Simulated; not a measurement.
C2H3I3Sn at 3 levels of theory: results, times and hardware

C2H3I3Sn has 9 atoms, and is taken here with a charge of +1 and with spin multiplicity 2. A run at the PBE0-D4/def2-TZVP level (280 basis functions) needed 30 s, on one NVIDIA H100 GPU and 2 threads of an AMD EPYC 7R13 (Zen 3). Every run below took under a minute.

Neighbour distances: Sn–I 2.71 to 2.72 Å, Sn–C 2.15 Å, C–C 1.34 Å, C–H 1.10 to 1.11 Å. Single points, computed with an electronic-structure code. Settings: def2-TZVP (280 functions); unrestricted; no search from other starts; core potential. Hardware for each run: one NVIDIA H100 GPU and 2 threads of an AMD EPYC 7R13 (Zen 3).

Method     Energy (hartree)  Wall time  Notes
PBE-D4     −1185.14186       19 s       started from an earlier run
revPBE-D4  −1185.44689       11 s       started from an earlier run
PBE0-D4    −1185.21670       30 s

No ratio to PBE-D4 is drawn for PBE0-D4, since the runs differ in settings.

The PBE0-D4 run was launched with:
    dft run in.yaml --threads 2 --pin off --events-out ev --progress --plain --max-ram 32768MiB --backend cuda --devices 0, --max-vram 18GiB

Times are wall-clock times, each measured once on a host shared with other jobs, which makes it rough. Other jobs may have used the GPU too. The times of the program are those of a development build of December 2026. Results belong to these settings; their convergence is not shown here.
